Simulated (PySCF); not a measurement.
# The cost of calculations on C4H10N

C4H10N (SMILES CCC[CH-]N) has 15 atoms, and is taken here with a charge of −1 and with spin multiplicity 1. A run at the PBE0-D3(BJ)/ma-def2-TZVP level (235 basis functions) needed 12 s in PySCF, on 1 thread of an Arm Neoverse V2. Every run below took under a minute.

Neighbour distances: C–N 1.47 Å, C–C 1.51 to 1.55 Å, N–H 1.01 to 1.03 Å, C–H 1.10 to 1.12 Å. Single points, computed with PySCF 2.14.0 (with in-house routines). Settings: ma-def2-TZVP (235 functions); density fitting. Hardware for each run: 1 thread of an Arm Neoverse V2.
- BLYP-D3(BJ): 31 s; energy −213.11039 hartree, HOMO–LUMO gap 0.19 eV
- BHandHLYP: 12 s; energy −213.05369 hartree, HOMO–LUMO gap 2.61 eV
- PBE0-D3(BJ): 12 s; energy −212.94632 hartree, HOMO–LUMO gap 1.46 eV

With matching settings and hardware, PBE0-D3(BJ) took about 0.40 times as long as BLYP-D3(BJ). A ratio under one can come from fewer iterations or a quieter host. The highest filled level lies above zero in at least one run, where the extra charge is then held only by the finite basis.

Each time is the wall time of a single run on a shared host, where other jobs can slow it. The results hold for the settings shown, and need not be converged.
